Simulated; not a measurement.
# C5H10NO at 3 levels of theory: results, times and hardware

C5H10NO (SMILES O=CC1CC[NH2+]C1) has 17 atoms, and is taken here with a charge of +1 and with spin multiplicity 1. A run at the CCSD(T)/def2-SVP level (148 basis functions) took 38 s, on 4 threads of an Arm Neoverse V1.

Neighbour distances include: C–O 1.21 Å, C–N 1.49 to 1.51 Å, C–C 1.52 to 1.55 Å, N–H 1.02 to 1.04 Å. Single points, computed with an electronic-structure code. Hardware for each run: 4 threads of an Arm Neoverse V1.
- MP2 (def2-TZVPP, 357 functions; 7 frozen orbitals): 11 s; energy −325.64202 hartree, correlation energy −1.26617 hartree
- CCSD(T) (def2-SVP, 148 functions; 7 frozen orbitals): 38 s; energy −325.14317 hartree, correlation energy −1.13312 hartree

No ratio is drawn from the two times, since the runs differ in settings.

Another geometry was used too. Neighbour distances include: C–O 1.20 Å, C–N 1.48 to 1.49 Å, C–C 1.52 to 1.55 Å, N–H 1.02 to 1.06 Å. Single point, run with an electronic-structure code. Settings: def2-SVP (148 functions); no search from other starts. r²SCAN-D4 took 2.0 s on 4 threads of an Arm Neoverse V1. Result: energy −325.84989 hartree.

The CCSD(T)/def2-SVP run was launched with `dft run input.yaml --threads 4 --pin off --max-ram 7830MiB --events-out events.jsonl --progress --plain --runs-dir runs`.

Times are wall-clock times, each measured once on a host shared with other jobs, which makes it rough. The program was a development build of December 2026, and later builds may differ in speed. Unless noted, its times include a search for a lower state from other starts. The results hold for the settings shown, and need not be converged.
